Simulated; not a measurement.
LiYSi: results and run times by method

The system is a crystal of composition LiYSi. A relaxation of cell and atoms at the r²SCAN level (9 atoms, 6×6×10 k mesh) finished in 3.8 min, on 1 thread of an Arm Neoverse V1. Every run below took under five minutes.

Starting cell: 9 atoms, space group P-62m, edges of 7.035, 7.035 and 4.217 Å, angles of 90°, 90° and 120°, 20.08 Å³ per atom. Relaxations of cell and atoms, computed with an electronic-structure code. Settings: a 6×6×10 k mesh; no spin polarisation.

Method  Basis        Relaxed volume (Å³/atom)  Gap (eV)  Wall time  Hardware
PBE     PAW, 420 eV  20.03                     none      93 s       1 thread, Arm Neoverse V2
r²SCAN  PAW, 500 eV  20.17                     none      3.8 min    1 thread, Arm Neoverse V1

No ratio is drawn from the two times, since the runs differ in hardware and settings.

The r²SCAN run was launched with:
    dft run input.yaml --threads 1 --pin off --max-ram 2560MiB --backend cpu --events-out ev --progress --plain --runs-dir out

Each time is the wall time of a single run on a host shared with other jobs, which makes it rough. The times of the program are those of a development build of December 2026. Results belong to these settings; their convergence is not shown here.
